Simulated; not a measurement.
# YSb: results and run times by method

The system is a crystal of composition YSb. A relaxation of cell and atoms at the r²SCAN level (4 atoms, 6×6×6 k mesh) took 2.5 min, on 1 thread of an Arm Neoverse V2. Every run below took under five minutes.

Starting cell: 4 atoms, space group Cmcm, edges of 6.058, 6.058 and 4.218 Å, angles of 90°, 90° and 136.4°, 26.69 Å³ per atom. Relaxation of cell and atoms, computed with an electronic-structure code. Settings: plane waves to 500 eV with PAW; a 6×6×6 k mesh; no spin polarisation. r²SCAN took 2.5 min on 1 thread of an Arm Neoverse V2. Result: relaxed volume 28.61 Å³/atom, no gap.

Starting cell: 4 atoms, space group Cmcm, edges of 6.317, 6.317 and 4.447 Å, angles of 90°, 90° and 138.5°, 29.41 Å³ per atom. Relaxation of cell and atoms, computed with an electronic-structure code. Settings: plane waves to 420 eV with PAW; a 4×4×4 k mesh; no spin polarisation. PBE took 31 s on 1 thread of an Intel Xeon Platinum 8488C (Sapphire Rapids). Result: relaxed volume 28.57 Å³/atom, gap 0.04 eV.

The r²SCAN run was launched with `dft run input.yaml --threads 1 --pin off --max-ram 2560MiB --backend cpu --events-out ev --progress --plain --runs-dir out`.

Each time is the wall time of a single run on a host shared with other jobs, which makes it rough. The program was a development build of December 2026, and later builds may differ in speed. Gaps are read on the k mesh, which can miss the band edges. The results hold for the settings shown, and need not be converged.
